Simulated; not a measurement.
# How long does r²SCAN take for Na4SrSi3O9?

The system is a periodic cell of composition Na4SrSi3O9. A run at the r²SCAN level (17 atoms, 4×4×4 k mesh) took 83 s, on 1 thread of an Arm Neoverse V2. Every run below took under five minutes.

Cell: 17 atoms, edges of 6.704, 6.704 and 6.685 Å, angles of 109.5°, 109.5° and 109.4°, 13.62 Å³ per atom. Single points with forces, stress, populations and field gradients, run with an electronic-structure code. Settings: a 4×4×4 k mesh; no spin polarisation. Each one ran with 1 thread of an Arm Neoverse V2.

| Method | Basis | Gap (eV) | Pressure (GPa) | Largest force (eV/Å) | Wall time |
| --- | --- | --- | --- | --- | --- |
| PBE | PAW, 420 eV | 4.11 | −0.3 | 0.110 | 42 s |
| r²SCAN | PAW, 500 eV | 4.73 | −4.2 | 0.532 | 83 s |

No ratio is drawn from the two times, since the runs differ in settings.

The r²SCAN run was launched with `dft run input.yaml --threads 1 --pin off --max-ram 2560MiB --backend cpu --events-out ev --progress --plain --runs-dir out`.

Times are wall-clock times, each measured once on a host shared with other jobs, which makes it rough. The program was a development build of December 2026, and later builds may differ in speed. Gaps are read on the k mesh, which can miss the band edges. The results hold for the settings shown, and need not be converged.
